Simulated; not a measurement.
Timings for ScS: PBE, CCSD(T) and more

ScS has 2 atoms, and is taken here with a charge of +1 and with spin multiplicity 3, which need not be its ground state. A run at the CCSD(T)/def2-QZVPP level (163 basis functions) finished in 35 s, on one NVIDIA H100 GPU and 2 threads of an AMD EPYC 7R13 (Zen 3).

Neighbour distances: Sc–S 2.12 Å. Single points, computed with an electronic-structure code. Settings: def2-QZVPP (163 functions); unrestricted.

Method   Energy (hartree)  Correlation energy (hartree)  Wall time  Hardware                                            Notes
BLYP     −1158.64919       –                             23 s       1 × NVIDIA H100 + 2 threads, AMD EPYC 7R13 (Zen 3)
PBE      −1158.23275       –                             6.5 s      1 × NVIDIA H100 + 2 threads, AMD EPYC 7R13 (Zen 3)
B97M-V   −1158.32374       –                             24 s       1 × NVIDIA H100 + 2 threads, AMD EPYC 7R13 (Zen 3)
r²SCAN   −1158.56444       –                             25 s       1 × NVIDIA H100 + 2 threads, AMD EPYC 7R13 (Zen 3)
HF       −1157.08821       –                             36 s       1 thread, AMD EPYC 7R13 (Zen 3)
B3LYP    −1158.65615       –                             2.6 s      1 × NVIDIA H100 + 2 threads, AMD EPYC 7R13 (Zen 3)
PBE0     −1158.29518       –                             2.6 s      1 × NVIDIA H100 + 2 threads, AMD EPYC 7R13 (Zen 3)
ωB97M-V  −1158.55444       –                             8.0 s      1 × NVIDIA H100 + 2 threads, AMD EPYC 7R13 (Zen 3)
B2PLYP   −1158.26722       –                             18 s       1 × NVIDIA H100 + 2 threads, AMD EPYC 7R13 (Zen 3)  14 frozen orbitals
CCSD(T)  −1157.30127       −0.21305                      35 s       1 × NVIDIA H100 + 2 threads, AMD EPYC 7R13 (Zen 3)  14 frozen orbitals

No ratio to PBE is drawn for the higher levels, because of searches for a lower state. The T1 diagnostic reaches 0.054, so coupled cluster is less dependable here than usual.

The CCSD(T) run was launched with:
    dft run in.yaml --threads 2 --pin off --events-out ev --progress --plain --max-ram 16896MiB --backend cuda --devices 0, --max-vram 18GiB

Times are wall-clock times, each measured once on a shared host, where other jobs can slow it. Other jobs may have used the GPU too. The program was a development build of December 2026, and later builds may differ in speed. Unless noted, its times include a search for a lower state from other starts. The results hold for the settings shown, and need not be converged.
